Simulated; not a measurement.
# C5H5NO2: results and run times by method

C5H5NO2 (SMILES Nc1occc1C=O) has 13 atoms, and is taken here as neutral and with spin multiplicity 1. A run at the CCSD(T)/def2-SVP level (137 basis functions) needed 1.9 min, on 2 threads of an AMD EPYC (Zen 3). Every run below took under five minutes.

Neighbour distances include: C–O 1.24 to 1.40 Å, C–N 1.34 Å, C–C 1.36 to 1.45 Å, N–H 1.02 to 1.03 Å. Single points, run with an electronic-structure code. Hardware for each run: 2 threads of an AMD EPYC (Zen 3).

| Method | Basis | Energy (hartree) | Correlation energy (hartree) | Wall time | Notes |
| --- | --- | --- | --- | --- | --- |
| MP2 | def2-TZVPP (318 functions) | −398.00131 | −1.45084 | 35 s | 8 frozen orbitals |
| CCSD(T) | def2-SVP (137 functions) | −397.35008 | −1.25587 | 1.9 min | 8 frozen orbitals |

No ratio is drawn from the two times, since the runs differ in settings.

Another geometry was used too. Neighbour distances include: C–O 1.22 to 1.37 Å, C–N 1.34 Å, C–C 1.35 to 1.43 Å, N–H 1.00 to 1.01 Å. Single point, run with an electronic-structure code. Settings: def2-SVP (137 functions); no search from other starts. r²SCAN-D4 took 5.4 s on 2 threads of an AMD EPYC (Zen 3). Result: energy −398.21702 hartree, HOMO–LUMO gap 3.56 eV.

The CCSD(T)/def2-SVP run was launched with `dft run input.yaml --threads 2 --pin off --max-ram 5220MiB --events-out events.jsonl --progress --plain --runs-dir runs`.

Each time is the wall time of a single run on a shared host, where other jobs can slow it. The program was a development build of December 2026, and later builds may differ in speed. Unless noted, its times include a search for a lower state from other starts. Results belong to these settings; their convergence is not shown here.
